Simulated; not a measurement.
# What PBE and PBE0 cost for Mo4O12

Mo4O12 has 16 atoms, and is taken here as neutral and with spin multiplicity 3, which need not be its ground state. A run at the PBE0-D4/def2-TZVP level (532 basis functions) finished in 11 s, on one NVIDIA H100 GPU and 2 threads of an AMD EPYC 7R13 (Zen 3).

Neighbour distances: Mo–Mo 3.70 Å, Mo–O 1.69 to 1.89 Å. Single points, computed with an electronic-structure code. Settings: def2-TZVP (532 functions); unrestricted; no search from other starts; density fitting; core potential. Hardware for each run: one NVIDIA H100 GPU and 2 threads of an AMD EPYC 7R13 (Zen 3).
- PBE-D4 (started from an earlier run): 12 s; energy −1175.89758 hartree
- r²SCAN-D4 (started from an earlier run): 36 s; energy −1176.34218 hartree
- PBE0-D4: 11 s; energy −1175.51094 hartree

No ratio to PBE-D4 is drawn for r²SCAN-D4 or PBE0-D4, because of different settings or a start from an earlier run.

The PBE0-D4 run was launched with `dft run in.yaml --threads 2 --pin off --events-out ev --progress --plain --max-ram 31744MiB --backend cuda --devices 0, --max-vram 18GiB`.

Each time is the wall time of a single run on a host shared with other jobs, which makes it rough. Other jobs may have used the GPU too. The times of the program are those of a development build of December 2026. Results belong to these settings; their convergence is not shown here.
